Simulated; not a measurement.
# How long does PBE0 take for C2H5AlBCl?

C2H5AlBCl (SMILES C[B]1[CH2][Al]1[Cl]) has 10 atoms, and is taken here as neutral and with spin multiplicity 1. A geometry optimisation at the PBE0-D4/def2-SVP level (103 basis functions) needed 33 s, on 1 thread of an AMD EPYC 9R45 (Zen 5). Every run below took under a minute.

Neighbour distances at the start include: Al–Cl 2.13 Å, Al–C 2.20 Å, Al–B 2.00 Å, B–C 1.48 to 1.56 Å. Geometry optimisations, computed with an electronic-structure code. Settings: def2-SVP (103 functions). Hardware for each run: 1 thread of an AMD EPYC 9R45 (Zen 5).
- CAM-B3LYP-D4: 31 s; energy −806.37359 hartree, dipole 0.27 D
- PBE0-D4: 33 s; energy −806.03716 hartree, dipole 0.23 D

No ratio is drawn from the two times, because of possibly different numbers of steps.

The PBE0-D4 run was launched with `dft run input.yaml --threads 1 --pin off --max-ram 2560MiB --backend cpu --events-out ev --progress --plain --runs-dir out`.

Each time is the wall time of a single run on a host shared with other jobs, which makes it rough. The times of the program are those of a development build of December 2026. Unless noted, its times include a search for a lower state from other starts. Results belong to these settings; their convergence is not shown here.
